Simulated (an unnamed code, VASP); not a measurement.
# What r²SCAN cost for K2PdBr6

The system is a crystal of composition K2PdBr6. A relaxation of cell and atoms at the r²SCAN+rVV10 level (9 atoms, 6×6×4 k mesh) finished in 3.2 min in the unnamed code, on 4 threads of an AMD EPYC (Zen 3).

Starting cell: 9 atoms, space group P-3m1, edges of 7.105, 7.105 and 6.721 Å, angles of 90°, 90° and 120°, 32.64 Å³ per atom. Relaxation of cell and atoms, computed with the unnamed code. Settings: plane waves to 500 eV with PAW; a 6×6×4 k mesh; no spin polarisation. r²SCAN+rVV10 took 3.2 min on 4 threads of an AMD EPYC (Zen 3). Result: relaxed volume 30.47 Å³/atom, gap 0.74 eV.

Another cell: 9 atoms, space group P-3m1, edges of 7.107, 7.107 and 6.565 Å, angles of 90°, 90° and 120°, 31.91 Å³ per atom. Single point with forces, stress and fields on a grid, computed with VASP 6.6.1. Settings: plane waves to 500 eV with PAW (Br, K_sv, Pd); a 6×6×4 k mesh; no spin polarisation; PBEsol. Result: gap 0.65 eV, pressure 0.0 GPa, largest force 0.007 eV/Å.

The r²SCAN+rVV10 run was launched with `dft run input.yaml --threads 4 --pin off --max-ram 4608MiB --backend cpu --events-out ev --progress --plain --runs-dir out`.

Times are wall-clock times, each measured once on a shared host, where other jobs can slow it. The unnamed code was a development build of December 2026, and later builds may differ in speed. Gaps are read on the k mesh, which can miss the band edges. The results hold for the settings shown, and need not be converged.
